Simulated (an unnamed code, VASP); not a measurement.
What PBE and G₀W₀+BSE@PBE cost for SiC

The system is a crystal of composition SiC. A run at the G₀W₀+BSE@PBE level (4 atoms, 4×4×2 k mesh) took 86 s in VASP, with 4 MPI ranks on an Intel Xeon Platinum 8259CL (Cascade Lake).

Cell: 4 atoms, space group P6_3mc, edges of 3.076, 3.076 and 5.048 Å, angles of 90°, 90° and 120°, 10.34 Å³ per atom. Single points, run with VASP 6.6.1. Settings: no spin polarisation.

Method        Basis                      k mesh  Gap (eV)  Lowest direct exciton (eV)  Pressure (GPa)  Largest force (eV/Å)  Wall time  Hardware                                                  Notes
LDA           PAW (C, Si), 520 eV        6×6×3   2.19      –                           −3.6            0.731                 5.9 s      1 MPI rank, Intel Xeon Platinum 8259CL (Cascade Lake)     also forces and stress
PBE           PAW (C, Si), 520 eV        6×6×3   2.32      –                           3.7             0.750                 7.9 s      1 MPI rank, Intel Xeon Platinum 8259CL (Cascade Lake)     also forces and stress
r²SCAN        PAW (C, Si), 520 eV        6×6×3   2.70      –                           0.0             0.769                 36 s       1 MPI rank, Intel Xeon Platinum 8259CL (Cascade Lake)     also forces and stress
HF            PAW (C, Si), 520 eV        5×5×3   10.42     –                           0.5             0.866                 9.6 min    1 MPI rank, AMD EPYC 7R43 (Zen 3)                         also forces, stress and fields on a grid
B3LYP         PAW (C, Si), 520 eV        6×6×4   3.96      –                           3.4             0.774                 27 min     1 MPI rank, AMD EPYC (Zen 5)                              also forces and stress
B3LYP5        PAW (C, Si), 520 eV        6×6×3   3.97      –                           3.6             0.777                 11 min     1 MPI rank, Intel Xeon Platinum 8259CL (Cascade Lake)     also forces and stress
HSE06         PAW (C, Si), 520 eV        6×6×3   3.19      –                           −1.4            0.771                 15 min     1 × NVIDIA H100 + 1 MPI rank, AMD EPYC 7R13 (Zen 3)       also forces and stress
PBE0          PAW (C, Si), 520 eV        6×6×3   3.93      –                           −1.6            0.772                 8.9 min    1 MPI rank, Intel Xeon Platinum 8559C (Emerald Rapids)    also forces and stress
G₀W₀@PBE      PAW (C_GW, Si_GW), 500 eV  4×4×2   3.55      –                           –               –                     4.3 min    4 MPI ranks, Intel Xeon Platinum 8488C (Sapphire Rapids)  984 bands; screening to 300 eV; PRECFOCK = Fast
G₀W₀@PBE0     PAW (C_GW, Si_GW), 500 eV  3×3×2   3.57      –                           –               –                     3.9 min    4 MPI ranks, AMD EPYC 7R43 (Zen 3)                        196 bands; screening to 160 eV; PRECFOCK = Fast
QSGW@PBE      PAW (C_GW, Si_GW), 500 eV  3×3×2   3.54      –                           –               –                     4.4 min    4 MPI ranks, Intel Xeon Platinum 8259CL (Cascade Lake)    200 bands; screening to 160 eV; 5 iterations; PRECFOCK = Fast
G₀W₀+BSE@PBE  PAW (C_GW, Si_GW), 420 eV  4×4×2   3.40      4.53                        –               –                     86 s       4 MPI ranks, Intel Xeon Platinum 8259CL (Cascade Lake)    208 bands; screening to 160 eV; BSE over 6 filled and 16 empty bands; PRECFOCK = Fast in GW

With matching settings and hardware, r²SCAN took about 6.0 times as long as LDA. No ratio to LDA is drawn for the other higher levels, because of different hardware or settings or possibly different loads on the hosts. The gap is 0.87 eV wider with HSE06 than with PBE. The 3.55 eV of G₀W₀@PBE is a quasiparticle gap; its starting point has 2.57 eV. The exciton of G₀W₀+BSE@PBE is to be compared with that run's direct quasiparticle gap of 5.05 eV. The forces show that the atoms are well away from equilibrium. The times of r²SCAN, HF, B3LYP, B3LYP5, HSE06 and PBE0 include a first step with PBE, which took 6.9 s, 8.0 s, 11 s, 6.6 s, 20 s and 5.5 s. Of the 86 s for G₀W₀+BSE@PBE, the GW step itself took 52 s and the BSE step took 22 s. A busy host probably lengthened the run of G₀W₀@PBE0.

Another cell: 4 atoms, space group P6_3mc, edges of 3.075, 3.075 and 5.048 Å, angles of 90°, 90° and 120°, 10.34 Å³ per atom. Single points, computed with the unnamed code. Settings: no spin polarisation.

Method    Basis                                k mesh   Gap (eV)  Pressure (GPa)  Largest force (eV/Å)  Correlation energy (eV/atom)  Notes
PBE       PAW, 420 eV                          12×12×6  2.28      3.5             0.003                 –                             also forces, stress and bands on a path
r²SCAN    PAW, 500 eV                          9×9×4    2.65      0.0             0.000                 –                             also forces and stress
HSE06     PAW, 420 eV                          6×6×4    3.16      −1.2            0.019                 –                             also forces, stress and bands on a path
RPA@PBE   norm-conserving potentials, 1116 eV  6×6×2    –         –               –                     −6.671                        response to 352 eV, extrapolated
G₀W₀@PBE  PAW, 420 eV                          6×6×4    3.23      –               –                     –                             562 empty bands; screening to 300 eV; contour deformation

No ratio to PBE is drawn for the higher levels, since the runs differ in hardware or settings. The 3.23 eV of G₀W₀@PBE is a quasiparticle gap; its starting point has 2.27 eV.

Starting cell: 4 atoms, space group P6_3mc, edges of 3.076, 3.076 and 5.048 Å, angles of 90°, 90° and 120°, 10.34 Å³ per atom. Relaxations of cell and atoms, run with the unnamed code. Settings: no spin polarisation.

Method      Basis        k mesh   Relaxed volume (Å³/atom)  Gap (eV)  Notes
PBE-D3(BJ)  PAW, 420 eV  10×10×5  10.28                     2.42
r²SCAN-D4   PAW, 500 eV  10×10×5  10.27                     2.80      also fields on a grid
PBE0        PAW, 420 eV  5×5×3    10.28                     4.57

No ratio to PBE-D3(BJ) is drawn for r²SCAN-D4 or PBE0, since the runs differ in hardware and settings.

Each step of the G₀W₀+BSE@PBE run was launched with:
    mpirun -np 4 vasp_std > vasp.out

Times are wall-clock times, each measured once on a shared host, where other jobs can slow it. Other jobs may have used the GPU too. Gaps are read on the k mesh, which can miss the band edges. The 3×3×2 mesh is coarse, and a denser one would cost more. The results hold for the settings shown, and need not be converged.
